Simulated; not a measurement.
Timings for Ba2LaTaO6: PBE, r²SCAN and more

The system is a crystal of composition Ba2LaTaO6. A relaxation of cell and atoms at the r²SCAN level (10 atoms, 4×4×4 k mesh) needed 10 s, on 8 threads of an AMD EPYC 9R45 (Zen 5). Every run below took under a minute.

Starting cell: 10 atoms, space group C2/m, edges of 6.109, 6.109 and 6.191 Å, angles of 119.9°, 119.9° and 60°, 16.36 Å³ per atom. Relaxations of cell and atoms, run with an electronic-structure code. Settings: a 4×4×4 k mesh; no spin polarisation.

Method  Basis        Relaxed volume (Å³/atom)  Gap (eV)  Wall time  Hardware
PBE     PAW, 420 eV  16.44                     3.66      14 s       8 threads, Arm Neoverse V2
PBEsol  PAW, 420 eV  15.84                     3.62      21 s       8 threads, Arm Neoverse V1
r²SCAN  PAW, 500 eV  16.19                     4.16      10 s       8 threads, AMD EPYC 9R45 (Zen 5)

No ratio to PBE is drawn for r²SCAN, since the runs differ in hardware and settings.

The r²SCAN run was launched with:
    dft run input.yaml --threads 8 --pin off --max-ram 16384MiB --backend cpu --events-out ev --progress --plain --runs-dir out

Each time is the wall time of a single run on a shared host, where other jobs can slow it. The times of the program are those of a development build of December 2026. Gaps are read on the k mesh, which can miss the band edges. Results belong to these settings; their convergence is not shown here.
